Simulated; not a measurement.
# Timings for MgZn35O35: PBE, HSE06 and more

The system is a supercell of composition MgZn35O35 with a charge of +2 per cell. A run at the HSE06 level (71 atoms, 1×1×1 k mesh) took 6.7 min, on 8 threads of an Intel Xeon at 2.5 GHz (Skylake/Cascade Lake). Every run below took under ten minutes.

Cell: 71 atoms, edges of 9.840, 9.840 and 10.588 Å, angles of 90°, 90° and 120°, 12.50 Å³ per atom. Single points with forces, computed with an electronic-structure code. Settings: no spin polarisation.

| Method | Basis | k mesh | Gap (eV) | Largest force (eV/Å) | Wall time | Hardware |
| --- | --- | --- | --- | --- | --- | --- |
| PBE | PAW (an earlier set), 420 eV | 1×1×1 shifted | 2.09 | 0.069 | 76 s | 8 threads, Intel Xeon at 2.5 GHz (Skylake/Cascade Lake) |
| r²SCAN | PAW (an earlier set), 500 eV | 1×1×1 | 0.95 | 0.140 | 50 s | 8 threads, Intel Xeon at 2.5 GHz (Skylake/Cascade Lake) |
| HSE06 | PAW (an earlier set), 420 eV | 1×1×1 | 2.25 | 0.169 | 6.7 min | 8 threads, Intel Xeon at 2.5 GHz (Skylake/Cascade Lake) |
| HSE06 | PAW (an earlier set), 420 eV | 1×1×1 | 2.25 | 0.169 | 10 s | 1 × NVIDIA H100 + 4 threads, AMD EPYC 7R13 (Zen 3) |

No ratio to PBE is drawn for r²SCAN, HSE06 (CPU) or HSE06 (GPU), since the runs differ in hardware or settings.

The HSE06 (CPU) run was launched with `dft run input.yaml --threads 8 --pin off --max-ram 19783MiB --backend cpu --events-out ev --progress --plain --runs-dir out`.

Times are wall-clock times, each measured once on a shared host, where other jobs can slow it. Other jobs may have used the GPU too. The program was a development build of December 2026, and later builds may differ in speed. Gaps lie between the cell's highest filled and lowest empty level on the k mesh. The 1×1×1 mesh is coarse, and a denser one would cost more. The results hold for the settings shown, and need not be converged.
